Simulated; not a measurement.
# Cd13H30Se13 at 2 levels of theory: results, times and hardware

Cd13H30Se13 has 56 atoms, and is taken here as neutral and with spin multiplicity 3, which need not be its ground state. A run at the PBE0-D4/def2-SVP level (969 basis functions) took 72 s, on one NVIDIA H100 GPU and 11 threads of an AMD EPYC 7R13 (Zen 3). Every run below took under five minutes.

Neighbour distances: Cd–Cd 3.27 Å, Cd–Se 2.62 to 3.17 Å, Cd–H 1.67 to 2.02 Å, Se–H 1.47 to 1.48 Å. Single points, computed with an electronic-structure code. Settings: def2-SVP (969 functions); unrestricted; no search from other starts; density fitting; core potential. Each one ran with one NVIDIA H100 GPU and 11 threads of an AMD EPYC 7R13 (Zen 3).
- PBE-D4 (started from an earlier run): 46 s; energy −33410.54009 hartree
- PBE0-D4: 72 s; energy −33411.44697 hartree

No ratio is drawn from the two times, since the runs differ in settings.

The PBE0-D4 run was launched with `dft run in.yaml --threads 11 --pin off --events-out ev --progress --plain --max-ram 174080MiB --backend cuda --devices 0, --max-vram 75GiB`.

Times are wall-clock times, each measured once on a host shared with other jobs, which makes it rough. The times of the program are those of a development build of December 2026. Results belong to these settings; their convergence is not shown here.
